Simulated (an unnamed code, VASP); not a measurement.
Cu4Al10: results and run times by method

The system is a slab of composition Cu4Al10. A relaxation of the atoms at the r²SCAN level (14 atoms, 9×9×1 k mesh) needed 74 s in the unnamed code, on 2 threads of an AMD EPYC 9R45 (Zen 5).

Starting cell: 14 atoms, edges of 4.055, 4.055 and 26.468 Å, angles of 90°. Relaxation of the atoms, computed with the unnamed code. Further output: fields on a grid. Settings: plane waves to 500 eV with PAW; a 9×9×1 k mesh; no spin polarisation. r²SCAN took 74 s on 2 threads of an AMD EPYC 9R45 (Zen 5). Result: no gap.

Another structure of this composition: 14 atoms, edges of 4.828, 4.877 and 25.476 Å, angles of 90°, 90° and 119.7°. Single point with forces and stress, computed with VASP 6.6.1. Settings: plane waves to 520 eV with PAW (Al, Cu); a 7×7×1 k mesh; no spin polarisation; PBEsol with 1 MPI rank on an AMD EPYC 9R45 (Zen 5). Result: no gap, largest force 0.167 eV/Å.

The r²SCAN run was launched with:
    dft run input.yaml --threads 2 --pin off --max-ram 5120MiB --backend cpu --events-out ev --progress --plain --runs-dir out

Each time is the wall time of a single run on a shared host, where other jobs can slow it. The unnamed code was a development build of December 2026, and later builds may differ in speed. Results belong to these settings; their convergence is not shown here.
